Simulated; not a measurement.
# The cost of calculations on Al15N16H

The system is a supercell of composition Al15N16H with a charge of −1 per cell. A run at the HSE06 level (32 atoms, 1×1×1 shifted k mesh) finished in 53 s, on one NVIDIA H100 GPU and 2 threads of an AMD EPYC 7R13 (Zen 3), building on an earlier run. Every run below took under a minute.

Cell: 32 atoms, edges of 6.260, 6.260 and 10.036 Å, angles of 90°, 90° and 120°, 10.65 Å³ per atom. Single points with forces, run with an electronic-structure code. Settings: a 1×1×1 shifted k mesh; spin-polarised; total moment held. Each one ran with one NVIDIA H100 GPU and 2 threads of an AMD EPYC 7R13 (Zen 3).
- PBE (plane waves to 550 eV with PAW): 13 s; gap 0.70 eV, largest force 0.007 eV/Å, net moment 1.00 μB
- r²SCAN (plane waves to 500 eV with PAW): 7.3 s; gap 0.94 eV, largest force 0.317 eV/Å, net moment 1.00 μB
- HSE06 (plane waves to 420 eV with PAW; started from an earlier run; also populations, field gradients and analysis of states): 53 s; gap 1.53 eV, largest force 0.347 eV/Å, net moment 1.00 μB

No ratio to PBE is drawn for r²SCAN or HSE06, since the runs differ in settings. At one k point in this cell, the results of HSE06 may be off.

Each time is the wall time of a single run on a shared host, where other jobs can slow it. Other jobs may have used the GPU too. The times of the program are those of a development build of December 2026. With spin, its times can include a search for a lower state. Gaps lie between the cell's highest filled and lowest empty level on the k mesh. The 1×1×1 mesh is coarse, and a denser one would cost more. The results hold for the settings shown, and need not be converged.
